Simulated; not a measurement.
# The cost of calculations on CHClGeN

CHClGeN (SMILES N#[C][GeH][Cl]) has 5 atoms, and is taken here as neutral and with spin multiplicity 2. A run at the CCSD(T)/def2-TZVPP level (166 basis functions) took 62 s, on 4 threads of an Intel Xeon at 2.6 GHz. Every run below took under five minutes.

Neighbour distances: Ge–Cl 2.14 Å, Ge–C 1.92 Å, C–N 1.15 Å, Ge–H 1.54 Å. Single points, run with an electronic-structure code. Settings: unrestricted. Hardware for each run: 4 threads of an Intel Xeon at 2.6 GHz.

| Method | Basis | Energy (hartree) | Correlation energy (hartree) | Dipole (D) | Wall time | Notes |
| --- | --- | --- | --- | --- | --- | --- |
| LDA | def2-TZVPP (166 functions) | −2625.25217 | – | – | 0.95 s |  |
| revPBE-D4 | def2-TZVPP (166 functions) | −2630.44323 | – | – | 1.4 s |  |
| B97M-V | def2-TZVPP (166 functions) | −2630.18077 | – | – | 4.6 s |  |
| r²SCAN-D4 | def2-TZVPP (166 functions) | −2630.60758 | – | 3.29 | 3.4 s | also forces |
| CAM-B3LYP-D4 | def2-TZVPP (166 functions) | −2630.78992 | – | – | 2.9 s |  |
| HSE06-D4 | def2-TZVPP (166 functions) | −2630.16434 | – | – | 2.9 s |  |
| PBE0-D4 | def2-TZVPP (166 functions) | −2630.17599 | – | – | 2.6 s |  |
| B2PLYP | def2-TZVPP (166 functions) | −2630.13220 | – | – | 3.7 s | 16 frozen orbitals |
| MP2 | def2-QZVPP (303 functions) | −2628.92926 | −1.04648 | – | 18 s | 16 frozen orbitals |
| RPA@PBE | def2-TZVPP (166 functions) | −2628.93677 | −1.17600 | – | 3.6 s | 16 frozen orbitals |
| CCSD(T) | def2-TZVPP (166 functions) | −2628.62572 | −0.80105 | – | 62 s | 16 frozen orbitals |

No ratio to LDA/def2-TZVPP is drawn for the higher levels, because of different settings or searches for a lower state.

The CCSD(T)/def2-TZVPP run was launched with `dft run in.yaml --threads 4 --pin off --events-out ev --progress --plain --max-ram 10444MiB`.

Times are wall-clock times, each measured once on a shared host, where other jobs can slow it. The program was a development build of December 2026, and later builds may differ in speed. Unless noted, its times include a search for a lower state from other starts. Results belong to these settings; their convergence is not shown here.
